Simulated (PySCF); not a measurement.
# How long does HSE06 take for C5H10N2?

C5H10N2 (SMILES C=NN=CC(C)C) has 17 atoms, and is taken here as neutral and with spin multiplicity 1. An NMR calculation at the HSE06/pcSseg-1 level (169 basis functions) took 45 s in PySCF, on 1 thread of an Arm Neoverse V1.

Neighbour distances: N–N 1.28 Å, C–N 1.26 Å, C–C 1.50 to 1.53 Å, C–H 1.08 to 1.10 Å. NMR calculations with field gradients, computed with PySCF 2.14.0 (with in-house routines). Settings: pcSseg-1 (169 functions); density fitting. Hardware for each run: 1 thread of an Arm Neoverse V1.
- HSE06: 45 s; mean C shielding 121.6 ppm, mean H shielding 29.07 ppm, HOMO–LUMO gap 5.83 eV
- PBE0: 21 s; mean C shielding 122.4 ppm, mean H shielding 29.06 ppm, HOMO–LUMO gap 6.62 eV

No cost ratio is given, since the runs differ in settings.

Times are wall-clock times, each measured once on a host shared with other jobs, which makes it rough. Results belong to these settings; their convergence is not shown here.
